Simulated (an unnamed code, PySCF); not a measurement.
# C7H6FN at 4 levels of theory: results, times and hardware

C7H6FN (SMILES C=Cc1ccc(F)nc1) has 15 atoms, and is taken here as neutral and with spin multiplicity 1. A run at the CCSD(T)/def2-SVP level (156 basis functions) finished in 4.3 min in the unnamed code, on 2 threads of an AMD EPYC (Zen 3).

Neighbour distances: C–F 1.33 Å, C–N 1.31 to 1.34 Å, C–C 1.34 to 1.47 Å, C–H 1.09 to 1.10 Å. Single points, computed with the unnamed code. Each one ran with 2 threads of an AMD EPYC (Zen 3).
- MP2 (def2-TZVPP, 363 functions; 9 frozen orbitals): 73 s; energy −424.13398 hartree, correlation energy −1.53709 hartree
- CCSD(T) (def2-SVP, 156 functions; 9 frozen orbitals): 4.3 min; energy −423.45899 hartree, correlation energy −1.34395 hartree

No cost ratio is given, since the runs differ in settings.

Another geometry was used too. Neighbour distances: C–F 1.34 Å, C–N 1.31 to 1.32 Å, C–C 1.33 to 1.46 Å, C–H 1.08 Å. Single point, computed with PySCF 2.14.0 (with in-house routines). Settings: def2-SVP (156 functions); density fitting; continuum solvent, dichloromethane; B3LYP. Result: energy −424.62113 hartree, HOMO–LUMO gap 5.22 eV, dipole 3.91 D.

Neighbour distances: C–F 1.34 Å, C–N 1.31 to 1.32 Å, C–C 1.33 to 1.46 Å, C–H 1.08 Å. Single point, run with the unnamed code. Settings: def2-SVP (156 functions); no search from other starts. r²SCAN-D4 took 12 s on 2 threads of an AMD EPYC (Zen 3). Result: energy −424.38470 hartree, HOMO–LUMO gap 3.99 eV.

The CCSD(T)/def2-SVP run was launched with `dft run input.yaml --threads 2 --pin off --max-ram 5220MiB --events-out events.jsonl --progress --plain --runs-dir runs`.

Each time is the wall time of a single run on a host shared with other jobs, which makes it rough. The unnamed code was a development build of December 2026, and later builds may differ in speed. Unless noted, its times include a search for a lower state from other starts. Results belong to these settings; their convergence is not shown here.
